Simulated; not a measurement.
# P2SeS at 2 levels of theory: results, times and hardware

P2SeS (SMILES P#P=[Se]=S) has 4 atoms, and is taken here as neutral and with spin multiplicity 1. A run at the r²SCAN-D4/def2-SVP level (86 basis functions) needed 3.9 s, on 2 threads of an Intel Xeon at 2.5 GHz (Skylake/Cascade Lake). Every run below took under ten seconds.

Neighbour distances: Se–S 2.06 Å, P–Se 2.33 Å, P–P 1.97 Å. Single points, computed with an electronic-structure code. Each one ran with 2 threads of an Intel Xeon at 2.5 GHz (Skylake/Cascade Lake).

| Method | Basis | Energy (hartree) | Wall time | Notes |
| --- | --- | --- | --- | --- |
| r²SCAN-D4 | def2-SVP (86 functions) | −3481.69121 | 3.9 s | no search from other starts |
| HF | STO-3G (45 functions) | −3440.39674 | 4.5 s |  |

No ratio is drawn from the two times, since the runs differ in settings.

The r²SCAN-D4/def2-SVP run was launched with `dft run input.yaml --threads 2 --pin off --max-ram 4350MiB --events-out events.jsonl --progress --plain --runs-dir runs`.

Each time is the wall time of a single run on a shared host, where other jobs can slow it. The times of the program are those of a development build of December 2026. Unless noted, its times include a search for a lower state from other starts. Results belong to these settings; their convergence is not shown here.
